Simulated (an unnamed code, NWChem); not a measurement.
# C8H18: results and run times by method

C8H18 (SMILES CC(C)(C)C(C)(C)C) has 26 atoms, and is taken here as neutral and with spin multiplicity 1. A run at the RPA@PBE/x2c-TZVPall level (356 basis functions) finished in 44 s in the unnamed code, on 1 thread of an Intel Xeon Platinum 8488C (Sapphire Rapids).

Neighbour distances: C–C 1.53 to 1.57 Å, C–H 1.09 Å. Single points, run with the unnamed code.

| Method | Basis | Energy (hartree) | Correlation energy (hartree) | HOMO–LUMO gap (eV) | Wall time | Hardware | Notes |
| --- | --- | --- | --- | --- | --- | --- | --- |
| BLYP | 3-21G (108 functions) | −313.76152 | – | 8.61 | 12 s | 1 thread, Arm Neoverse V1 |  |
| HF | def2-SVP (202 functions) | −313.20054 | – | 16.13 | 64 s | 1 thread, Arm Neoverse V2 | also forces |
| B3LYP | 6-31G* (156 functions) | −315.70002 | – | 9.97 | 62 s | 1 thread, Arm Neoverse V2 | also forces |
| PBE0 | def2-SVP (202 functions) | −315.07987 | – | 9.93 | 91 s | 1 thread, Arm Neoverse V2 | also forces |
| MP2 | 3-21G (108 functions) | −312.45202 | −0.75012 | – | 26 s | 1 thread, Arm Neoverse V2 | 8 frozen orbitals; also forces |
| RPA@PBE | x2c-SVPall (202 functions) | −315.24129 | −1.98063 | – | 17 s | 1 thread, Intel Xeon Platinum 8488C (Sapphire Rapids) | 8 frozen orbitals |
| RPA@PBE | x2c-TZVPall (356 functions) | −315.89716 | −2.32414 | – | 44 s | 1 thread, Intel Xeon Platinum 8488C (Sapphire Rapids) | 8 frozen orbitals |

On like hardware and at like settings, PBE0/def2-SVP took about 1.4 times as long as HF/def2-SVP. No ratio to HF/def2-SVP is drawn for the other higher levels, since the runs differ in hardware or settings.

Another geometry was used too. Neighbour distances: C–C 1.54 to 1.58 Å, C–H 1.09 Å. Single points, run with the unnamed code. Settings: def2-TZVPP. Each run used 4 threads of an Intel Xeon at 2.7 GHz.

| Method | Energy (hartree) | Wall time | Notes |
| --- | --- | --- | --- |
| PBE-D4 | −315.37380 | 9.8 s | also forces |
| r²SCAN-D4 | −315.62045 | 15 s | also forces |
| B2PLYP | −315.50135 | 32 s |  |

At the same numerical settings on the same kind of machine, r²SCAN-D4 took about 1.5 times as long as PBE-D4. No ratio to PBE-D4 is drawn for B2PLYP, since the runs differ in settings.

Neighbour distances: C–C 1.53 to 1.57 Å, C–H 1.09 Å. Single points with forces, run with NWChem 7.3.0.

| Method | Basis | Energy (hartree) | Correlation energy (hartree) | HOMO–LUMO gap (eV) | Notes |
| --- | --- | --- | --- | --- | --- |
| BLYP | 6-311G** (252 functions) | −315.55865 | – | 7.45 |  |
| B3LYP | 6-31G* (156 functions) | −315.70001 | – | 9.97 | Cartesian functions |
| MP2 | 3-21G (108 functions) | −312.45202 | −0.75012 | – | 8 frozen orbitals |

No ratio to BLYP/6-311G** is drawn for B3LYP/6-31G* or MP2/3-21G, since the runs differ in hardware and settings.

The RPA@PBE/x2c-TZVPall run was launched with `dft run in.yaml --threads 1 --pin off --max-ram 3480MiB --events-out events.jsonl --progress --plain --runs-dir runs`.

Each time is the wall time of a single run on a host shared with other jobs, which makes it rough. The times of the unnamed code are those of a development build of December 2026. Unless noted, its times include a search for a lower state from other starts. The results hold for the settings shown, and need not be converged.
